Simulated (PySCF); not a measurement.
How long does B3LYP take for C7H8N2Si?

C7H8N2Si (SMILES C#Cc1nncc([SiH3])c1C) has 18 atoms, and is taken here as neutral and with spin multiplicity 1. An NMR calculation at the B3LYP/pcSseg-1 level (217 basis functions) needed 31 s in PySCF, on 1 thread of an Intel Xeon 6975P-C (Granite Rapids). Every run below took under a minute.

Neighbour distances include: Si–C 1.89 Å, N–N 1.31 Å, C–N 1.33 to 1.34 Å, C–C 1.21 to 1.49 Å. NMR calculations, run with PySCF 2.14.0 (with in-house routines). Settings: pcSseg-1 (217 functions); density fitting. Each run used 1 thread of an Intel Xeon 6975P-C (Granite Rapids).

Method  Mean C shielding (ppm)  Mean H shielding (ppm)  HOMO–LUMO gap (eV)  Wall time  Notes
B3LYP   67.2                    27.21                   4.49                31 s
PBE0    70.0                    26.81                   5.23                32 s       continuum solvent, methanol

No ratio is drawn from the two times, since the runs differ in settings.

Times are wall-clock times, each measured once on a shared host, where other jobs can slow it. The results hold for the settings shown, and need not be converged.
